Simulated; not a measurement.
# The cost of calculations on In10Se10

The system is a slab of composition In10Se10. A run at the r²SCAN level (20 atoms, 9×9×1 k mesh) needed 60 s, on 4 threads of an Intel Xeon 6975P-C (Granite Rapids).

Cell: 20 atoms, edges of 4.006, 4.006 and 54.339 Å, angles of 90°, 90° and 120°. Single points with forces and stress, computed with an electronic-structure code. Settings: a 9×9×1 k mesh; no spin polarisation. Each one ran with 4 threads of an Intel Xeon 6975P-C (Granite Rapids).

| Method | Basis | Gap (eV) | Largest force (eV/Å) | Wall time | Notes |
| --- | --- | --- | --- | --- | --- |
| PBEsol | PAW, 420 eV | 0.71 | 0.011 | 24 s |  |
| r²SCAN | PAW, 500 eV | 1.18 | 0.094 | 60 s | also fields on a grid |

No ratio is drawn from the two times, since the runs differ in settings.

The r²SCAN run was launched with `dft run input.yaml --threads 4 --pin off --max-ram 10240MiB --backend cpu --events-out ev --progress --plain --runs-dir out`.

Times are wall-clock times, each measured once on a shared host, where other jobs can slow it. The program was a development build of December 2026, and later builds may differ in speed. Gaps lie between the cell's highest filled and lowest empty level on the k mesh. Results belong to these settings; their convergence is not shown here.
